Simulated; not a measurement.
# CH3InO2Se at 11 levels of theory: results, times and hardware

CH3InO2Se (SMILES O=[C]([SeH])[InH][OH]) has 8 atoms, and is taken here as neutral and with spin multiplicity 1. A run at the CCSD(T)/def2-TZVPP level (233 basis functions) took 13 min, on 4 threads of an AMD EPYC 7571.

Neighbour distances include: In–O 1.98 Å, In–C 2.23 Å, C–Se 1.96 Å, C–O 1.19 Å. Single points, computed with an electronic-structure code. Settings: core potential. Each run used 4 threads of an AMD EPYC 7571.

| Method | Basis | Energy (hartree) | Correlation energy (hartree) | HOMO–LUMO gap (eV) | Dipole (D) | Wall time | Notes |
| --- | --- | --- | --- | --- | --- | --- | --- |
| BLYP-D4 | def2-TZVPP (233 functions) | −2782.10714 | – | 2.60 | – | 8.1 s |  |
| revPBE-D4 | def2-TZVPP (233 functions) | −2781.94417 | – | 2.66 | – | 7.5 s |  |
| B97M-V | def2-TZVPP (233 functions) | −2781.64342 | – | 2.92 | – | 26 s |  |
| r²SCAN-D4 | def2-TZVPP (233 functions) | −2782.09371 | – | 2.97 | 1.77 | 17 s | also forces |
| HSE06-D4 | def2-TZVPP (233 functions) | −2781.62942 | – | 3.79 | – | 13 s |  |
| PBE0-D4 | def2-TZVPP (233 functions) | −2781.63632 | – | 4.55 | – | 11 s |  |
| r²SCANh-D4 | def2-TZVPP (233 functions) | −2782.06045 | – | 3.70 | – | 16 s |  |
| PBE-QIDH | def2-TZVPP (233 functions) | −2781.07627 | – | – | – | 22 s | 16 frozen orbitals |
| MP2 | def2-QZVPP (432 functions) | −2780.24709 | −1.73310 | – | – | 56 s | 16 frozen orbitals |
| RPA@PBE | def2-TZVPP (233 functions) | −2780.15646 | −1.78944 | – | – | 20 s | 16 frozen orbitals |
| CCSD(T) | def2-TZVPP (233 functions) | −2779.70133 | −1.24506 | – | – | 13 min | 16 frozen orbitals |

At the same numerical settings on the same kind of machine, PBE-QIDH/def2-TZVPP took about 2.7 times as long as BLYP-D4/def2-TZVPP, RPA@PBE/def2-TZVPP about 2.5 times and CCSD(T)/def2-TZVPP about 97 times. No ratio to BLYP-D4/def2-TZVPP is drawn for r²SCAN-D4/def2-TZVPP or MP2/def2-QZVPP, since the runs differ in settings.

The CCSD(T)/def2-TZVPP run was launched with `dft run in.yaml --threads 4 --pin off --events-out ev --progress --plain --max-ram 10444MiB`.

Times are wall-clock times, each measured once on a shared host, where other jobs can slow it. The times of the program are those of a development build of December 2026. Unless noted, its times include a search for a lower state from other starts. Results belong to these settings; their convergence is not shown here.
